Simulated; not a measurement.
MnIn31O48 at 2 levels of theory: results, times and hardware

The system is a supercell of composition MnIn31O48 with a charge of +1 per cell. A run at the HSE06 level (80 atoms, 1×1×1 shifted k mesh) finished in 2.2 min, on one NVIDIA GB200 GPU and 8 threads of an Arm Neoverse V2.

Cell: 80 atoms, edges of 10.161 Å, angles of 90°, 13.12 Å³ per atom. Single point with forces, populations and analysis of states, run with an electronic-structure code. Settings: plane waves to 420 eV with PAW; a 1×1×1 shifted k mesh; spin-polarised; symmetry off; total moment held. HSE06 took 2.2 min on one NVIDIA GB200 GPU and 8 threads of an Arm Neoverse V2. Result: gap 3.36 eV, largest force 0.152 eV/Å, net moment 1.00 μB.

Starting cell: 80 atoms, edges of 10.161 Å, angles of 90°, 13.12 Å³ per atom. Its atoms' positions may differ from those above. Relaxation of the atoms, computed with an electronic-structure code. Further output: populations. Settings: plane waves to 420 eV with PAW; a 1×1×1 shifted k mesh; spin-polarised; symmetry off. PBEsol took 10 s on one NVIDIA GB200 GPU and 8 threads of an Arm Neoverse V2. Result: gap 1.63 eV, net moment 3.00 μB.

The HSE06 run was launched with:
    dft run in.yaml --threads 8 --pin off --max-ram 118750MiB --runs-dir r --events-out ev --progress --plain --backend cuda --devices 0, --max-vram 170GiB

Times are wall-clock times, each measured once on a shared host, where other jobs can slow it. Other jobs may have used the GPU too. The program was a development build of December 2026, and later builds may differ in speed. With spin, its times can include a search for a lower state. Gaps lie between the cell's highest filled and lowest empty level on the k mesh. Results belong to these settings; their convergence is not shown here.
